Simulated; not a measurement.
# Timings for Y2In30O48: r²SCAN and HSE06

The system is a supercell of composition Y2In30O48. A run at the HSE06 level (80 atoms, 1×1×1 shifted k mesh) needed 24 s, on one NVIDIA GB200 GPU and 8 threads of an Arm Neoverse V2. Every run below took under a minute.

Cell: 80 atoms, edges of 10.161 Å, angles of 90°, 13.12 Å³ per atom. Single points with forces, populations and analysis of states, run with an electronic-structure code. Settings: a 1×1×1 shifted k mesh; no spin polarisation; symmetry off. Each run used one NVIDIA GB200 GPU and 8 threads of an Arm Neoverse V2.

| Method | Basis | Gap (eV) | Largest force (eV/Å) | Wall time |
| --- | --- | --- | --- | --- |
| r²SCAN | PAW, 500 eV | 2.82 | 0.148 | 4.2 s |
| HSE06 | PAW, 420 eV | 3.77 | 0.153 | 24 s |

No ratio is drawn from the two times, since the runs differ in settings.

The HSE06 run was launched with `dft run in.yaml --threads 8 --pin off --max-ram 118750MiB --runs-dir r --events-out ev --progress --plain --backend cuda --devices 0, --max-vram 170GiB`.

Each time is the wall time of a single run on a shared host, where other jobs can slow it. Other jobs may have used the GPU too. The times of the program are those of a development build of December 2026. Gaps lie between the cell's highest filled and lowest empty level on the k mesh. Results belong to these settings; their convergence is not shown here.
